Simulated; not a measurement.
# Timings for GaNH2: PBE, CCSDTQ and more

GaNH2 has 4 atoms, and is taken here with a charge of +1 and with spin multiplicity 2. A run at the CCSDTQ/cc-pVDZ level (51 basis functions) needed 23 s, on one NVIDIA H100 GPU and 2 threads of an AMD EPYC 7R13 (Zen 3).

Neighbour distances: Ga–N 1.69 Å, Ga–H 1.53 Å, N–H 1.01 Å. Single points, run with an electronic-structure code.

| Method | Basis | Energy (hartree) | Correlation energy (hartree) | Wall time | Hardware | Notes |
| --- | --- | --- | --- | --- | --- | --- |
| LDA | cc-pVTZ (101 functions) | −1976.98124 | – | 2.6 s | 1 × NVIDIA H100 + 2 threads, AMD EPYC 7R13 (Zen 3) | unrestricted |
| PBE | cc-pVTZ (101 functions) | −1980.12429 | – | 3.0 s | 1 × NVIDIA H100 + 2 threads, AMD EPYC 7R13 (Zen 3) | unrestricted |
| r²SCAN | cc-pVTZ (101 functions) | −1980.44459 | – | 3.8 s | 1 × NVIDIA H100 + 2 threads, AMD EPYC 7R13 (Zen 3) | unrestricted |
| HF | cc-pVTZ (101 functions) | −1978.59487 | – | 6.5 s | 1 thread, AMD EPYC 7R13 (Zen 3) | unrestricted |
| B3LYP | cc-pVTZ (101 functions) | −1980.53692 | – | 7.0 s | 1 × NVIDIA H100 + 2 threads, AMD EPYC 7R13 (Zen 3) | unrestricted |
| PBE0 | cc-pVTZ (101 functions) | −1980.16795 | – | 2.5 s | 1 × NVIDIA H100 + 2 threads, AMD EPYC 7R13 (Zen 3) | unrestricted |
| ωB97M-V | cc-pVTZ (101 functions) | −1980.35833 | – | 7.0 s | 1 × NVIDIA H100 + 2 threads, AMD EPYC 7R13 (Zen 3) | unrestricted |
| B2PLYP | cc-pVTZ (101 functions) | −1980.03003 | – | 4.5 s | 1 × NVIDIA H100 + 2 threads, AMD EPYC 7R13 (Zen 3) | 15 frozen orbitals; unrestricted |
| RPA@PBE | cc-pVTZ (101 functions) | −1978.96619 | −0.40714 | 6.0 s | 1 × NVIDIA H100 + 2 threads, AMD EPYC 7R13 (Zen 3) | 15 frozen orbitals; unrestricted |
| CCSD(T) | cc-pVTZ (101 functions) | −1978.84632 | −0.25143 | 5.0 s | 1 × NVIDIA H100 + 2 threads, AMD EPYC 7R13 (Zen 3) | 15 frozen orbitals; unrestricted |
| CCSDT(Q) | cc-pVTZ (101 functions) | −1978.84750 | −0.25260 | 22 s | 1 × NVIDIA H100 + 2 threads, AMD EPYC 7R13 (Zen 3) | 15 frozen orbitals; unrestricted |
| CCSDTQ | cc-pVDZ (51 functions) | −1978.71046 | −0.21194 | 23 s | 1 × NVIDIA H100 + 2 threads, AMD EPYC 7R13 (Zen 3) | 15 frozen orbitals; restricted open-shell |

No ratio to PBE/cc-pVTZ is drawn for the higher levels, because of different settings or searches for a lower state. CCSDT(Q)/cc-pVTZ lies 1.18 millihartree below CCSD(T)/cc-pVTZ.

The CCSDTQ/cc-pVDZ run was launched with `dft run in.yaml --threads 2 --pin off --events-out ev --progress --plain --max-ram 24576MiB --backend cuda --devices 0, --max-vram 18GiB`.

Times are wall-clock times, each measured once on a shared host, where other jobs can slow it. Other jobs may have used the GPU too. The times of the program are those of a development build of December 2026. Unless noted, its times include a search for a lower state from other starts. The results hold for the settings shown, and need not be converged.
